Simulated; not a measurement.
# How long does RPA@PBE take for K2Na6?

K2Na6 has 8 atoms, and is taken here with a charge of +1 and with spin multiplicity 2. A run at the RPA@PBE/def2-TZVP level (258 basis functions) took 29 s, on 4 threads of an Arm Neoverse V1, building on an earlier run.

Neighbour distances: K–K 4.87 Å, K–Na 3.93 to 4.38 Å, Na–Na 3.42 to 3.73 Å. Single points, run with an electronic-structure code. Settings: unrestricted; no search from other starts. Hardware for each run: 4 threads of an Arm Neoverse V1.

| Method | Basis | Energy (hartree) | Correlation energy (hartree) | Wall time | Notes |
| --- | --- | --- | --- | --- | --- |
| PBE | def2-TZVP (258 functions) | −2172.38800 | – | 15 s | started from an earlier run; also forces |
| r²SCAN | def2-TZVP (258 functions) | −2173.24060 | – | 1.7 min | started from an earlier run |
| HF | STO-3G (80 functions) | −2144.63724 | – | 1.4 s |  |
| HSE06 | def2-TZVP (258 functions) | −2172.51979 | – | 28 s | started from an earlier run |
| LC-ωPBE | def2-TZVP (258 functions) | −2172.79376 | – | 58 s | started from an earlier run |
| PBE0 | def2-TZVP (258 functions) | −2172.56518 | – | 31 s | started from an earlier run |
| PBE-QIDH | def2-TZVP (258 functions) | −2172.13631 | – | 57 s | 16 frozen orbitals; started from an earlier run |
| MP2 | def2-TZVP (258 functions) | −2170.71422 | −1.36300 | 47 s | 16 frozen orbitals; started from an earlier run |
| RPA@PBE | def2-TZVP (258 functions) | −2171.44603 | −2.14331 | 29 s | 16 frozen orbitals; started from an earlier run |

No ratio to PBE/def2-TZVP is drawn for the higher levels, since the runs differ in settings. ⟨S²⟩ of the unrestricted determinant reaches 1.73, against 0.75 for a pure spin state.

The RPA@PBE/def2-TZVP run was launched with `dft run in.yaml --threads 4 --pin off --events-out ev --progress --plain --max-ram 8704MiB`.

Times are wall-clock times, each measured once on a host shared with other jobs, which makes it rough. The program was a development build of December 2026, and later builds may differ in speed. The results hold for the settings shown, and need not be converged.
